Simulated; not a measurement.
# Timings for C4H8ClHfNO: PBE, MP2 and more

C4H8ClHfNO has 16 atoms, and is taken here with a charge of +1 and with spin multiplicity 2. A run at the MP2/def2-QZVPP level (733 basis functions) needed 24 s, on one NVIDIA H100 GPU and 2 threads of an AMD EPYC 7R13 (Zen 3). Every run below took under a minute.

Neighbour distances include: Hf–Cl 2.37 Å, Hf–O 1.91 Å, Hf–N 2.00 Å, Hf–C 2.20 to 2.91 Å. Single points, run with an electronic-structure code. Settings: unrestricted; core potential. Each one ran with one NVIDIA H100 GPU and 2 threads of an AMD EPYC 7R13 (Zen 3).

| Method | Basis | Energy (hartree) | Correlation energy (hartree) | Wall time | Notes |
| --- | --- | --- | --- | --- | --- |
| PBE-D4 | def2-TZVPP (396 functions) | −794.88598 | – | 22 s |  |
| r²SCAN-D4 | def2-TZVPP (396 functions) | −795.23495 | – | 17 s |  |
| B3LYP-D4 | def2-TZVPP (396 functions) | −795.45603 | – | 16 s |  |
| PBE0-D4 | def2-TZVPP (396 functions) | −794.89811 | – | 10 s |  |
| ωB97M-V | def2-TZVPP (396 functions) | −795.17013 | – | 12 s |  |
| B2PLYP | def2-TZVPP (396 functions) | −794.92828 | – | 18 s | 11 frozen orbitals |
| MP2 | def2-TZVPP (396 functions) | −793.98397 | −1.55708 | 13 s | 11 frozen orbitals |
| MP2 | def2-QZVPP (733 functions) | −794.14890 | −1.69598 | 24 s | 11 frozen orbitals |

No ratio to PBE-D4/def2-TZVPP is drawn for the higher levels, because of different settings or searches for a lower state.

The MP2/def2-QZVPP run was launched with `dft run in.yaml --threads 2 --pin off --events-out ev --progress --plain --max-ram 22528MiB --backend cuda --devices 0, --max-vram 18GiB`.

Each time is the wall time of a single run on a shared host, where other jobs can slow it. Other jobs may have used the GPU too. The times of the program are those of a development build of December 2026. Unless noted, its times include a search for a lower state from other starts. The results hold for the settings shown, and need not be converged.
